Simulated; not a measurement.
# Timings for C5H5FN2S: HF and r²SCAN

C5H5FN2S (SMILES C=CSc1c[nH]nc1F) has 14 atoms, and is taken here as neutral and with spin multiplicity 1. A run at the r²SCAN-D4/def2-SVP level (155 basis functions) finished in 2.8 s, on 4 threads of an Arm Neoverse V1. Every run below took under ten seconds.

Neighbour distances include: C–S 1.76 Å, C–F 1.33 Å, N–N 1.33 Å, C–N 1.31 to 1.35 Å. Single points, run with an electronic-structure code. Each run used 4 threads of an Arm Neoverse V1.
- r²SCAN-D4 (def2-SVP, 155 functions; no search from other starts): 2.8 s; energy −800.35831 hartree
- HF (STO-3G, 54 functions): 0.26 s; energy −788.55092 hartree

No cost ratio is given, since the runs differ in settings.

The r²SCAN-D4/def2-SVP run was launched with `dft run input.yaml --threads 4 --pin off --max-ram 7830MiB --events-out events.jsonl --progress --plain --runs-dir runs`.

Times are wall-clock times, each measured once on a host shared with other jobs, which makes it rough. The program was a development build of December 2026, and later builds may differ in speed. Unless noted, its times include a search for a lower state from other starts. The results hold for the settings shown, and need not be converged.
